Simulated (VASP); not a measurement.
The cost of calculations on MgH12TeO9

The system is a periodic cell of composition MgH12TeO9. A run at the r²SCAN level (23 atoms, 4×4×4 k mesh) took 12 min in VASP, with 1 MPI rank on an AMD EPYC 9R45 (Zen 5).

Cell: 23 atoms, space group R3, edges of 6.029 Å, angles of 97.2°, 9.28 Å³ per atom. Single points with forces, stress and field gradients, computed with VASP 6.6.1. Settings: plane waves to 520 eV with PAW (H, Mg, O, Te); a 4×4×4 k mesh; no spin polarisation.

Method  Gap (eV)  Pressure (GPa)  Largest force (eV/Å)  Wall time  Hardware
LDA     4.28      −4.1            0.580                 12 min     1 MPI rank, AMD EPYC 7R13 (Zen 3)
PBE     4.42      −0.1            0.060                 3.5 min    1 MPI rank, AMD EPYC 9R45 (Zen 5)
r²SCAN  4.74      −4.0            0.784                 12 min     1 MPI rank, AMD EPYC 9R45 (Zen 5)

No ratio to PBE is drawn for r²SCAN, since the runs differ in settings. The gap is 0.32 eV wider with r²SCAN than with PBE. The time of r²SCAN includes a first step with PBE, which took 3.0 min.

Each step of the r²SCAN run was launched with:
    mpirun -np 1 vasp_std > vasp.out

Times are wall-clock times, each measured once on a host shared with other jobs, which makes it rough. Gaps are read on the k mesh, which can miss the band edges. Results belong to these settings; their convergence is not shown here.
